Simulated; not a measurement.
# CH9BGeSi at 2 levels of theory: results, times and hardware

CH9BGeSi (SMILES C[B]([SiH3])[GeH3]) has 13 atoms, and is taken here as neutral and with spin multiplicity 3, which need not be its ground state. A run at the ωB97M-V/x2c-TZVPPall level (278 basis functions) needed 26 s, on 4 threads of an Arm Neoverse V2. Every run below took under a minute.

Neighbour distances include: B–Ge 2.19 Å, B–Si 2.05 Å, B–C 1.41 Å, Ge–H 1.44 to 1.65 Å. The geometry need not be a minimum. Single point, computed with an electronic-structure code. Settings: x2c-TZVPPall (278 functions); unrestricted. ωB97M-V took 26 s on 4 threads of an Arm Neoverse V2. Result: energy −2456.87185 hartree.

Another geometry was used too. Neighbour distances include: B–Ge 2.16 Å, B–Si 2.09 Å, B–C 1.65 Å, Ge–H 1.33 to 1.55 Å. The geometry need not be a minimum. Single point with forces, run with an electronic-structure code. Settings: aug-cc-pVDZ (190 functions); restricted open-shell. wPBEh took 11 s on 4 threads of an Arm Neoverse V2. Result: energy −2434.15773 hartree, dipole 1.22 D.

The ωB97M-V/x2c-TZVPPall run was launched with `dft run in.yaml --threads 4 --pin off --events-out ev --progress --plain --max-ram 10444MiB`.

Times are wall-clock times, each measured once on a host shared with other jobs, which makes it rough. The program was a development build of December 2026, and later builds may differ in speed. Unless noted, its times include a search for a lower state from other starts. Results belong to these settings; their convergence is not shown here.
